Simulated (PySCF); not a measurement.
# The cost of calculations on NdH4O2

NdH4O2 has 7 atoms, and is taken here with a charge of +2 and with spin multiplicity 1. A run at the M06-L level (79 basis functions) needed 4.7 s in PySCF, on 2 threads of an Arm Neoverse V1, building on an earlier run. Every run below took under ten seconds.

Neighbour distances: Nd–O 2.53 Å, O–H 0.97 Å. Single points with forces, computed with PySCF 2.14.0. Settings: Nd lcecp-0-SVP with ECP50, O def2-SVP, H def2-SVP (79 functions); density fitting; 4 f electrons in the core, outside the multiplicity; started from an earlier run. Hardware for each run: 2 threads of an Arm Neoverse V1.
- M06-L: 4.7 s; energy −180.01497 hartree, HOMO–LUMO gap 7.17 eV
- HF: 1.4 s; energy −178.92134 hartree, HOMO–LUMO gap 15.87 eV

No ratio is drawn from the two times, because of a start from an earlier run.

The M06-L run was launched with `OMP_NUM_THREADS=2 python run.py`.

Each time is the wall time of a single run on a shared host, where other jobs can slow it. The results hold for the settings shown, and need not be converged.
